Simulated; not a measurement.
# The cost of calculations on Li4SrP2

The system is a crystal of composition Li4SrP2. A run at the HSE06 level (7 atoms, 4×4×4 k mesh) took 96 s, on 4 threads of an Intel Xeon Platinum 8259CL (Cascade Lake). Every run below took under five minutes.

Cell: 7 atoms, space group R-3m, edges of 8.223 Å, angles of 30.2°, 17.80 Å³ per atom. Single points with forces, stress and bands on a path, run with an electronic-structure code. Settings: no spin polarisation. Each one ran with 4 threads of an Intel Xeon Platinum 8259CL (Cascade Lake).

| Method | Basis | k mesh | Gap (eV) | Pressure (GPa) | Largest force (eV/Å) | Wall time | Notes |
| --- | --- | --- | --- | --- | --- | --- | --- |
| PBE | PAW, 420 eV | 8×8×8 | 0.99 | 0.0 | 0.032 | 5.8 s |  |
| r²SCAN | PAW, 500 eV | 8×8×8 | 1.38 | 0.0 | 0.002 | 10 s |  |
| HSE06 | PAW, 420 eV | 4×4×4 | 1.65 | −0.4 | 0.012 | 96 s | also fields on a grid |
| PBE0 | PAW, 420 eV | 4×4×4 | 2.31 | −0.5 | 0.010 | 2.2 min |  |

No ratio to PBE is drawn for r²SCAN, HSE06 or PBE0, since the runs differ in settings.

Starting cell: 7 atoms, space group R-3m, edges of 8.224 Å, angles of 30.1°, 17.73 Å³ per atom. Relaxations of cell and atoms, run with an electronic-structure code. Settings: no spin polarisation. Each run used 1 thread of an Arm Neoverse V1.

| Method | Basis | k mesh | Relaxed volume (Å³/atom) | Gap (eV) | Wall time |
| --- | --- | --- | --- | --- | --- |
| PBE | PAW, 420 eV | 6×6×6 | 17.80 | 0.99 | 20 s |
| r²SCAN | PAW, 500 eV | 9×9×9 | 17.80 | 1.44 | 2.5 min |

No cost ratio is given, since the runs differ in settings.

The HSE06 run was launched with `dft run input.yaml --threads 4 --pin off --max-ram 5529MiB --backend cpu --events-out ev --progress --plain --runs-dir out`.

Each time is the wall time of a single run on a host shared with other jobs, which makes it rough. The program was a development build of December 2026, and later builds may differ in speed. Gaps are read on the k mesh, which can miss the band edges. The results hold for the settings shown, and need not be converged.
